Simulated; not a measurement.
# How long does CCSD(T) take for CH6AlFGeO?

CH6AlFGeO (SMILES C[O][GeH]([F])[AlH2]) has 11 atoms, and is taken here as neutral and with spin multiplicity 1. A run at the CCSD(T)/def2-TZVPP level (267 basis functions) took 73 s, on 4 threads of an Intel Xeon 6975P-C (Granite Rapids). Every run below took under five minutes.

Neighbour distances include: Al–Ge 2.50 Å, Ge–F 1.76 Å, Ge–O 1.78 Å, C–O 1.41 Å. Single points, run with an electronic-structure code. Each one ran with 4 threads of an Intel Xeon 6975P-C (Granite Rapids).

| Method | Basis | Energy (hartree) | Correlation energy (hartree) | HOMO–LUMO gap (eV) | Dipole (D) | Wall time | Notes |
| --- | --- | --- | --- | --- | --- | --- | --- |
| BLYP-D4 | def2-TZVPP (267 functions) | −2536.38249 | – | 3.34 | – | 1.4 s |  |
| revPBE-D4 | def2-TZVPP (267 functions) | −2536.08442 | – | 3.38 | – | 1.4 s |  |
| B97M-V | def2-TZVPP (267 functions) | −2535.85200 | – | 3.85 | – | 5.5 s |  |
| r²SCAN-D4 | def2-TZVPP (267 functions) | −2536.21211 | – | 3.91 | 1.84 | 2.8 s | also forces |
| HSE06-D4 | def2-TZVPP (267 functions) | −2535.73604 | – | 4.71 | – | 2.5 s |  |
| PBE0-D4 | def2-TZVPP (267 functions) | −2535.75210 | – | 5.48 | – | 2.2 s |  |
| r²SCANh-D4 | def2-TZVPP (267 functions) | −2536.19023 | – | 4.72 | – | 3.3 s |  |
| PBE-QIDH | def2-TZVPP (267 functions) | −2535.30492 | – | – | – | 3.9 s | 17 frozen orbitals |
| MP2 | cc-pVTZ-DK (251 functions) | −2556.34767 | −0.94400 | – | – | 7.0 s | 17 frozen orbitals; scalar-relativistic; also forces |
| RPA@PBE | def2-TZVPP (267 functions) | −2534.60801 | −1.60019 | – | – | 4.0 s | 17 frozen orbitals |
| CCSD(T) | def2-TZVPP (267 functions) | −2534.15359 | −1.06111 | – | – | 73 s | 17 frozen orbitals |

With matching settings and hardware, PBE-QIDH/def2-TZVPP took about 2.9 times as long as BLYP-D4/def2-TZVPP, RPA@PBE/def2-TZVPP about 3.0 times and CCSD(T)/def2-TZVPP about 54 times. No ratio to BLYP-D4/def2-TZVPP is drawn for r²SCAN-D4/def2-TZVPP or MP2/cc-pVTZ-DK, since the runs differ in settings.

The CCSD(T)/def2-TZVPP run was launched with `dft run in.yaml --threads 4 --pin off --events-out ev --progress --plain --max-ram 10444MiB`.

Times are wall-clock times, each measured once on a shared host, where other jobs can slow it. The program was a development build of December 2026, and later builds may differ in speed. Unless noted, its times include a search for a lower state from other starts. Results belong to these settings; their convergence is not shown here.
